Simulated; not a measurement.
# The cost of calculations on C42H30

C42H30 (SMILES c1ccc(-c2ccc(-c3ccc(-c4ccc(-c5ccc(-c6ccc(-c7ccccc7)cc6)cc5)cc4)cc3)cc2)cc1) has 72 atoms, and is taken here as neutral and with spin multiplicity 3, which need not be its ground state. A run at the PBE0-D3(BJ)-ATM/cc-pVDZ level (738 basis functions) finished in 87 s, on one NVIDIA H100 GPU and 2 threads of an AMD EPYC 7R13 (Zen 3).

Neighbour distances: C–C 1.40 to 1.48 Å, C–H 1.10 Å. Single points, computed with an electronic-structure code. Settings: unrestricted; density fitting. Each run used one NVIDIA H100 GPU and 2 threads of an AMD EPYC 7R13 (Zen 3).

| Method | Basis | Energy (hartree) | Dipole (D) | Wall time | Notes |
| --- | --- | --- | --- | --- | --- |
| PBE-D4 | def2-SVP (738 functions) | −1615.38725 | – | 24 s | no search from other starts; started from an earlier run |
| PBE0-D3(BJ)-ATM | cc-pVDZ (738 functions) | −1616.77299 | 0.02 | 87 s | also forces |

No cost ratio is given, since the runs differ in settings.

The PBE0-D3(BJ)-ATM/cc-pVDZ run was launched with `dft run in.yaml --threads 2 --pin off --events-out ev --progress --plain --max-ram 32768MiB --backend cuda --devices 0, --max-vram 18GiB`.

Times are wall-clock times, each measured once on a shared host, where other jobs can slow it. Other jobs may have used the GPU too. The program was a development build of December 2026, and later builds may differ in speed. Unless noted, its times include a search for a lower state from other starts. Results belong to these settings; their convergence is not shown here.
